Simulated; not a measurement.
# What PBE and CCSD(T) cost for CH4AlO

CH4AlO (SMILES O[CH-][AlH2]) has 7 atoms, and is taken here with a charge of −1 and with spin multiplicity 1. A run at the CCSD(T)/def2-TZVPPD level (193 basis functions) needed 40 s, on 2 threads of an Arm Neoverse V2. Every run below took under a minute.

Neighbour distances include: Al–C 1.85 Å, C–O 1.42 Å, Al–H 1.62 to 1.63 Å, O–H 0.96 Å. Single points, run with an electronic-structure code. Settings: def2-TZVPPD (193 functions). Each run used 2 threads of an Arm Neoverse V2.

| Method | Energy (hartree) | Correlation energy (hartree) | HOMO–LUMO gap (eV) | Wall time | Notes |
| --- | --- | --- | --- | --- | --- |
| PBE-D4 | −357.91466 | – | – | 1.9 s |  |
| r²SCAN-D4 | −358.09094 | – | – | 3.9 s |  |
| B3LYP-D4 | −358.21854 | – | – | 2.9 s |  |
| PBE0-D4 | −357.93474 | – | 2.91 | 2.6 s |  |
| ωB97M-V | −358.11057 | – | – | 8.5 s |  |
| CCSD(T) | −357.52811 | −0.57404 | – | 40 s | 7 frozen orbitals |

At the same numerical settings on the same kind of machine, r²SCAN-D4 took about 2.0 times as long as PBE-D4, ωB97M-V about 4.4 times and CCSD(T) about 20 times. The highest filled level lies above zero in at least one run, where the extra charge is then held only by the finite basis.

The CCSD(T) run was launched with `dft run in.yaml --threads 2 --pin off --events-out ev --progress --plain --max-ram 4352MiB`.

Times are wall-clock times, each measured once on a host shared with other jobs, which makes it rough. The program was a development build of December 2026, and later builds may differ in speed. Unless noted, its times include a search for a lower state from other starts. The results hold for the settings shown, and need not be converged.
